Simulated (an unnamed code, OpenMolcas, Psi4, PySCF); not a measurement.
# Timings for InNH3Cl: PBE, CCSD(T) and more

InNH3Cl (SMILES [NH2][InH][Cl]) has 6 atoms, and is taken here as neutral and with spin multiplicity 1. A run at the CCSD(T)/def2-SVPD level (103 basis functions) needed 83 s in Psi4, on 1 thread of an AMD EPYC 7B13 (Zen 3).

Neighbour distances: In–Cl 2.34 Å, In–N 2.00 Å, In–H 1.69 Å, N–H 1.01 Å. Single points, run with Psi4 1.11. Settings: def2-SVPD (103 functions); core potential.

| Method | Energy (hartree) | Correlation energy (hartree) | HOMO–LUMO gap (eV) | Dipole (D) | Wall time | Hardware | Notes |
| --- | --- | --- | --- | --- | --- | --- | --- |
| PBE | −706.50065 | – | 4.24 | 3.11 | 13 s | 1 thread, Intel Xeon 6975P-C (Granite Rapids) |  |
| r²SCAN | −706.76878 | – | 4.78 | 3.18 | 49 s | 1 thread, Intel Xeon Platinum 8259CL (Cascade Lake) |  |
| HF | −704.77844 | – | 11.95 | 3.30 | 6.9 s | 1 thread, AMD EPYC 7R43 (Zen 3) |  |
| B3LYP | −706.84263 | – | 5.78 | 3.16 | 21 s | 1 thread, Intel Xeon Platinum 8259CL (Cascade Lake) |  |
| HSE06 | −706.56456 | – | 5.50 | 3.18 | 25 s | 1 thread, Intel Xeon 6975P-C (Granite Rapids) |  |
| ωB97M-V | −706.66156 | – | 10.18 | 3.20 | 2.7 min | 1 thread, AMD EPYC 7R43 (Zen 3) |  |
| DSD-PBEP86 | −705.86056 | – | – | – | 15 s | 1 thread, Intel Xeon Platinum 8488C (Sapphire Rapids) | 10 frozen orbitals; density fitting for correlation |
| MP2 | −705.20704 | −0.42860 | – | – | 10 s | 1 thread, AMD EPYC 7R43 (Zen 3) | 10 frozen orbitals |
| MP3 | −705.23161 | −0.45317 | – | – | 12 s | 1 thread, Intel Xeon Platinum 8488C (Sapphire Rapids) | 10 frozen orbitals |
| CCSD | −705.23737 | −0.45893 | – | – | 59 s | 1 thread, AMD EPYC 7R43 (Zen 3) | 10 frozen orbitals |
| CCSD(T) | −705.25174 | −0.47330 | – | – | 83 s | 1 thread, AMD EPYC 7B13 (Zen 3) | 10 frozen orbitals |

At the same numerical settings on the same kind of machine, CCSD took about 5.8 times as long as MP2. No ratio to MP2 is drawn for MP3 or CCSD(T), since the runs differ in hardware. MP2 gives 91 % of the correlation energy of CCSD(T).

The geometry is the same as above. Single points, run with OpenMolcas 26.06. Settings: def2-SVPD (103 functions); core potential. Each one ran with 1 thread of an AMD EPYC 7R43 (Zen 3).

| Method | Energy (hartree) | Correlation energy (hartree) | HOMO–LUMO gap (eV) | Dipole (D) | Notes |
| --- | --- | --- | --- | --- | --- |
| PBE | −706.50065 | – | 4.24 | 3.11 | also forces |
| r²SCAN | −706.76857 | – | 4.78 | 3.18 | also forces |
| HF | −704.77844 | – | 11.95 | 3.30 | also forces |
| B3LYP | −706.84263 | – | 5.78 | 3.16 | also forces |
| B2PLYP | −706.28892 | – | – | – | 10 frozen orbitals |
| MP2 | −705.20704 | −0.42860 | – | – | 10 frozen orbitals |
| CCSD(T) | −705.25174 | −0.47330 | – | – | 10 frozen orbitals; Cholesky decomposition |

The geometry is the same as above. Single points, computed with the unnamed code. Settings: def2-SVPD (103 functions); core potential. Each one ran with 1 thread of an Intel Xeon Platinum 8259CL (Cascade Lake).

| Method | Energy (hartree) | Correlation energy (hartree) | HOMO–LUMO gap (eV) | Notes |
| --- | --- | --- | --- | --- |
| BLYP | −706.68619 | – | 4.15 |  |
| r²SCAN | −706.76868 | – | 4.78 |  |
| HF | −704.77844 | – | 11.95 |  |
| BHLYP | −706.64600 | – | 8.19 |  |
| B2PLYP | −706.28892 | – | – | 10 frozen orbitals |
| MP2 | −705.20704 | −0.42860 | – | 10 frozen orbitals |
| CCSD(T) | −705.25174 | −0.47330 | – | 10 frozen orbitals |

MP2 gives 91 % of the correlation energy of CCSD(T).

The geometry is the same as above. Single points, computed with PySCF 2.14.0. Settings: core potential. Hardware for each run: 1 thread of an Intel Xeon 6975P-C (Granite Rapids).

| Method | Basis | Energy (hartree) | Correlation energy (hartree) | HOMO–LUMO gap (eV) | Dipole (D) | Notes |
| --- | --- | --- | --- | --- | --- | --- |
| SVWN5 | def2-SVP (73 functions) | −704.47542 | – | 4.12 | 3.02 | also forces |
| HF | def2-SVP (73 functions) | −704.76116 | – | 12.20 | 3.27 | also forces |
| PBE0 | def2-SVP (73 functions) | −706.52446 | – | 6.25 | 3.12 | also forces |
| B2PLYP | def2-TZVP (136 functions) | −706.58897 | – | – | – | 10 frozen orbitals |
| CCSD(T) | def2-SVP (73 functions) | −705.19794 | −0.43679 | – | – | 10 frozen orbitals |

The CCSD(T)/def2-SVPD (Psi4) run was launched with `psi4 --qcschema clh3inn.json -n 1 --memory 2200MB`.

Times are wall-clock times, each measured once on a host shared with other jobs, which makes it rough. The results hold for the settings shown, and need not be converged.
